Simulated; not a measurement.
# CH4BOSi at 6 levels of theory: results, times and hardware

CH4BOSi has 8 atoms, and is taken here with a charge of +1 and with spin multiplicity 1. A run at the CCSD(T)/def2-TZVPP level (191 basis functions) needed 33 s, on 2 threads of an Intel Xeon Platinum 8259CL (Cascade Lake).

Neighbour distances include: Si–C 1.85 Å, B–Si 2.14 Å, C–O 1.30 Å, B–C 1.44 Å. Single points, run with an electronic-structure code. Settings: def2-TZVPP (191 functions). Hardware for each run: 2 threads of an Intel Xeon Platinum 8259CL (Cascade Lake).

| Method | Energy (hartree) | Correlation energy (hartree) | HOMO–LUMO gap (eV) | Wall time | Notes |
| --- | --- | --- | --- | --- | --- |
| PBE-D4 | −429.42902 | – | – | 2.3 s |  |
| r²SCAN-D4 | −429.62953 | – | – | 3.5 s |  |
| B3LYP-D4 | −429.76859 | – | – | 3.0 s |  |
| PBE0-D4 | −429.45352 | – | 4.48 | 3.1 s |  |
| ωB97M-V | −429.66033 | – | – | 8.0 s |  |
| CCSD(T) | −428.99453 | −0.66911 | – | 33 s | 8 frozen orbitals |

With matching settings and hardware, r²SCAN-D4 took about 1.5 times as long as PBE-D4, ωB97M-V about 3.5 times and CCSD(T) about 14 times.

The CCSD(T) run was launched with `dft run in.yaml --threads 2 --pin off --events-out ev --progress --plain --max-ram 4352MiB`.

Times are wall-clock times, each measured once on a shared host, where other jobs can slow it. The times of the program are those of a development build of December 2026. Unless noted, its times include a search for a lower state from other starts. Results belong to these settings; their convergence is not shown here.
